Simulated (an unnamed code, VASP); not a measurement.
# ZnSb2O4: results and run times by method

The system is a crystal of composition ZnSb2O4. A relaxation of cell and atoms at the r²SCAN+rVV10 level (7 atoms, 6×6×6 k mesh) needed 2.0 h in VASP, with 1 MPI rank on an AMD EPYC (Zen 5).

Starting cell: 7 atoms, space group I-42m, edges of 5.047 Å, angles of 110.8°, 110.8° and 106.9°, 14.12 Å³ per atom. Relaxation of cell and atoms, run with VASP 6.6.1. Settings: plane waves to 660 eV with PAW (O, Sb, Zn); a 6×6×6 k mesh; no spin polarisation. r²SCAN+rVV10 took 2.0 h with 1 MPI rank on an AMD EPYC (Zen 5). Result: relaxed volume 13.63 Å³/atom, no gap.

The time of r²SCAN+rVV10 includes a first relaxation with PBE, which took 15 min.

Starting cell: 7 atoms, space group I-42m, edges of 5.900 Å, angles of 133.7°, 133.7° and 67.5°, 15.06 Å³ per atom. Relaxation of cell and atoms, computed with the unnamed code. Settings: plane waves to 420 eV with PAW; a 6×6×6 k mesh; no spin polarisation; PBEsol. Result: relaxed volume 14.12 Å³/atom, no gap.

Each step of the r²SCAN+rVV10 run was launched with `mpirun -np 1 vasp_std > vasp.out`.

Times are wall-clock times, each measured once on a shared host, where other jobs can slow it. The results hold for the settings shown, and need not be converged.
